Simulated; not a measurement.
# How long does CCSD(T) take for CO3S?

CO3S (SMILES O=S=O.[C-]#[O+]) has 5 atoms, and is taken here as neutral and with spin multiplicity 1. A run at the CCSD(T)/def2-TZVPPD level (208 basis functions) took 54 s, on 4 threads of an Arm Neoverse V1. Every run below took under a minute.

Neighbour distances: S–O 1.43 Å, C–O 1.12 Å. No bond of normal length joins CO and SO2, which come within 3.29 Å. Single points, run with an electronic-structure code. Each one ran with 4 threads of an Arm Neoverse V1.

| Method | Basis | Energy (hartree) | Correlation energy (hartree) | Wall time | Notes |
| --- | --- | --- | --- | --- | --- |
| PBE-D4 | def2-TZVPPD (208 functions) | −661.64368 | – | 1.3 s |  |
| revPBE-D4 | def2-TZVPPD (208 functions) | −661.94416 | – | 1.3 s |  |
| B97M-V | def2-TZVPPD (208 functions) | −661.90424 | – | 4.1 s |  |
| r²SCAN-D4 | def2-TZVPPD (208 functions) | −661.91936 | – | 2.2 s |  |
| HF | STO-3G (29 functions) | −651.82941 | – | 0.10 s |  |
| B3LYP-D4 | def2-TZVPPD (208 functions) | −662.09448 | – | 1.9 s |  |
| HSE06-D4 | def2-TZVPPD (208 functions) | −661.63147 | – | 2.1 s |  |
| ωB97M-V | def2-TZVPPD (208 functions) | −661.99966 | – | 5.5 s |  |
| B2PLYP | def2-TZVPPD (208 functions) | −661.79206 | – | 3.5 s | 9 frozen orbitals |
| MP2 | def2-QZVPPD (340 functions) | −661.20627 | −1.09023 | 8.0 s | 9 frozen orbitals |
| CCSD(T) | def2-TZVPPD (208 functions) | −661.15418 | −1.06191 | 54 s | 9 frozen orbitals |

With matching settings and hardware, ωB97M-V/def2-TZVPPD took about 4.2 times as long as PBE-D4/def2-TZVPPD, B2PLYP/def2-TZVPPD about 2.7 times and CCSD(T)/def2-TZVPPD about 41 times. No ratio to PBE-D4/def2-TZVPPD is drawn for MP2/def2-QZVPPD, since the runs differ in settings.

The CCSD(T)/def2-TZVPPD run was launched with `dft run in.yaml --threads 4 --pin off --events-out ev --progress --plain --max-ram 9574MiB`.

Times are wall-clock times, each measured once on a host shared with other jobs, which makes it rough. The program was a development build of December 2026, and later builds may differ in speed. Unless noted, its times include a search for a lower state from other starts. The results hold for the settings shown, and need not be converged.
